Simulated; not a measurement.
# Timings for C2H8O2Si: PBE, CCSD(T) and more

C2H8O2Si (SMILES OCCO[SiH3]) has 13 atoms, and is taken here as neutral and with spin multiplicity 1. A run at the CCSD(T)/def2-TZVPP level (278 basis functions) needed 4.6 min, on 4 threads of an Arm Neoverse V1.

Neighbour distances include: Si–O 1.65 Å, C–O 1.40 to 1.42 Å, C–C 1.51 Å, Si–H 1.48 to 1.49 Å. Single points, run with an electronic-structure code. Each one ran with 4 threads of an Arm Neoverse V1.

| Method | Basis | Energy (hartree) | Correlation energy (hartree) | HOMO–LUMO gap (eV) | Dipole (D) | Wall time | Notes |
| --- | --- | --- | --- | --- | --- | --- | --- |
| PBE-D4 | def2-TZVPP (278 functions) | −520.66952 | – | 5.45 | 1.53 | 2.8 s | also forces |
| r²SCAN-D4 | def2-TZVPP (278 functions) | −520.93975 | – | 6.25 | 1.58 | 6.0 s | also forces |
| PBE0-D4 | def2-TZVPP (278 functions) | −520.71351 | – | 7.97 | – | 3.4 s |  |
| ωB97M-V | def2-TZVPP (278 functions) | −520.97324 | – | 12.08 | 1.68 | 14 s | also forces |
| ωB97X-V | def2-TZVPP (278 functions) | −520.97326 | – | 12.49 | – | 9.0 s |  |
| B2PLYP | def2-TZVPP (278 functions) | −520.79624 | – | – | – | 6.5 s | 9 frozen orbitals |
| MP2 | def2-QZVPP (538 functions) | −520.22507 | −1.01924 | – | – | 36 s | 9 frozen orbitals |
| CCSD(T) | def2-TZVPP (278 functions) | −520.21503 | −1.02974 | – | – | 4.6 min | 9 frozen orbitals |

On like hardware and at like settings, r²SCAN-D4/def2-TZVPP took about 2.1 times as long as PBE-D4/def2-TZVPP, and ωB97M-V/def2-TZVPP about 4.8 times. No ratio to PBE-D4/def2-TZVPP is drawn for the other higher levels, since the runs differ in settings.

The CCSD(T)/def2-TZVPP run was launched with `dft run in.yaml --threads 4 --pin off --events-out ev --progress --plain --max-ram 10444MiB`.

Each time is the wall time of a single run on a host shared with other jobs, which makes it rough. The times of the program are those of a development build of December 2026. Unless noted, its times include a search for a lower state from other starts. The results hold for the settings shown, and need not be converged.
